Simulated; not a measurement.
The cost of calculations on H2SO2

H2SO2 has 5 atoms, and is taken here as neutral and with spin multiplicity 1. A run at the CCSD(T)/def2-TZVPP level (132 basis functions) took 3.9 s, on 2 threads of an Arm Neoverse V2.

Neighbour distances: S–O 1.64 Å, O–H 0.96 Å. Single points, run with an electronic-structure code. Settings: def2-TZVPP (132 functions). Hardware for each run: 2 threads of an Arm Neoverse V2.

Method     Energy (hartree)  Correlation energy (hartree)  HOMO–LUMO gap (eV)  Wall time  Notes
PBE-D4     −549.57362        –                             –                   0.70 s
r²SCAN-D4  −549.79045        –                             –                   1.7 s
B3LYP-D4   −549.91310        –                             –                   1.1 s
PBE0-D4    −549.59529        –                             6.50                1.4 s
ωB97M-V    −549.82787        –                             –                   3.5 s
CCSD(T)    −549.16290        −0.70454                      –                   3.9 s      7 frozen orbitals

At the same numerical settings on the same kind of machine, ωB97M-V took about 2.1 times as long as r²SCAN-D4, and CCSD(T) about 2.3 times.

The CCSD(T) run was launched with:
    dft run in.yaml --threads 2 --pin off --events-out ev --progress --plain --max-ram 4352MiB

Times are wall-clock times, each measured once on a shared host, where other jobs can slow it. The program was a development build of December 2026, and later builds may differ in speed. Unless noted, its times include a search for a lower state from other starts. The results hold for the settings shown, and need not be converged.
